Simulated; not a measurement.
# C2H6SSi at 11 levels of theory: results, times and hardware

C2H6SSi has 10 atoms, and is taken here as neutral and with spin multiplicity 1. A run at the CCSD(T)/def2-TZVPP level (230 basis functions) needed 32 s, on 2 threads of an AMD EPYC 9R45 (Zen 5).

Neighbour distances include: Si–S 2.59 Å, C–S 1.83 Å, Si–C 1.88 Å, Si–H 1.49 Å. Single points, run with an electronic-structure code. Each run used 2 threads of an AMD EPYC 9R45 (Zen 5).

| Method | Basis | Energy (hartree) | Correlation energy (hartree) | HOMO–LUMO gap (eV) | Dipole (D) | Wall time | Notes |
| --- | --- | --- | --- | --- | --- | --- | --- |
| LDA | def2-TZVPP (230 functions) | −764.25735 | – | 3.88 | – | 0.80 s |  |
| revPBE-D4 | def2-TZVPP (230 functions) | −767.41607 | – | 4.03 | – | 1.2 s |  |
| B97M-V | def2-TZVPP (230 functions) | −767.37364 | – | 4.53 | – | 4.1 s |  |
| r²SCAN-D4 | def2-TZVPP (230 functions) | −767.44379 | – | 4.50 | 1.30 | 2.5 s | also forces |
| HSE06-D4 | def2-TZVPP (230 functions) | −767.17615 | – | 5.29 | – | 1.9 s |  |
| PBE0-D4 | def2-TZVPP (230 functions) | −767.19568 | – | 6.07 | – | 1.6 s |  |
| ωB97X-V | def2-TZVPP (230 functions) | −767.41969 | – | 10.43 | – | 4.4 s |  |
| PBE-QIDH | def2-TZVPP (230 functions) | −767.00658 | – | – | – | 3.0 s | 12 frozen orbitals |
| MP2 | def2-QZVPP (434 functions) | −766.43911 | −0.68593 | – | – | 12 s | 12 frozen orbitals |
| RPA@PBE | def2-TZVPP (230 functions) | −766.78508 | −1.10477 | – | – | 2.5 s | 12 frozen orbitals |
| CCSD(T) | def2-TZVPP (230 functions) | −766.44861 | −0.71938 | – | – | 32 s | 12 frozen orbitals |

On like hardware and at like settings, PBE-QIDH/def2-TZVPP took about 2.4 times as long as revPBE-D4/def2-TZVPP, RPA@PBE/def2-TZVPP about 2.0 times and CCSD(T)/def2-TZVPP about 26 times. No ratio to revPBE-D4/def2-TZVPP is drawn for r²SCAN-D4/def2-TZVPP or MP2/def2-QZVPP, since the runs differ in settings.

The CCSD(T)/def2-TZVPP run was launched with `dft run in.yaml --threads 2 --pin off --events-out ev --progress --plain --max-ram 4352MiB`.

Each time is the wall time of a single run on a host shared with other jobs, which makes it rough. The times of the program are those of a development build of December 2026. Unless noted, its times include a search for a lower state from other starts. Results belong to these settings; their convergence is not shown here.
